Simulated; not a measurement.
# The cost of calculations on C2H3FGa

C2H3FGa (SMILES C=[CH][Ga+][F]) has 7 atoms, and is taken here with a charge of +1 and with spin multiplicity 1. A run at the CCSD(T)/def2-TZVP level (159 basis functions) needed 13 s, on 2 threads of an Intel Xeon 6975P-C (Granite Rapids). Every run below took under a minute.

Neighbour distances: Ga–F 1.70 Å, Ga–C 1.91 Å, C–C 1.33 Å, C–H 1.08 to 1.09 Å. Single points, computed with an electronic-structure code. Each run used 2 threads of an Intel Xeon 6975P-C (Granite Rapids).
- PBE0 (def2-TZVPD, 195 functions; also forces): 2.9 s; energy −2102.05726 hartree, HOMO–LUMO gap 6.61 eV
- CCSD(T) (def2-TZVP, 159 functions; 12 frozen orbitals): 13 s; energy −2100.78624 hartree, correlation energy −0.79966 hartree

No cost ratio is given, since the runs differ in settings.

Another geometry was used too. Neighbour distances: Ga–F 1.73 Å, Ga–C 2.18 Å, C–C 1.29 Å, C–H 1.08 to 1.09 Å. Single point, computed with an electronic-structure code. Settings: def2-SVP (89 functions); no search from other starts. r²SCAN-D4 took 0.62 s on 2 threads of an Intel Xeon 6975P-C (Granite Rapids). Result: energy −2101.92484 hartree, HOMO–LUMO gap 4.32 eV.

The CCSD(T)/def2-TZVP run was launched with `dft run input.yaml --threads 2 --pin off --max-ram 4350MiB --events-out events.jsonl --progress --plain --runs-dir runs`.

Times are wall-clock times, each measured once on a shared host, where other jobs can slow it. The times of the program are those of a development build of December 2026. Unless noted, its times include a search for a lower state from other starts. Results belong to these settings; their convergence is not shown here.
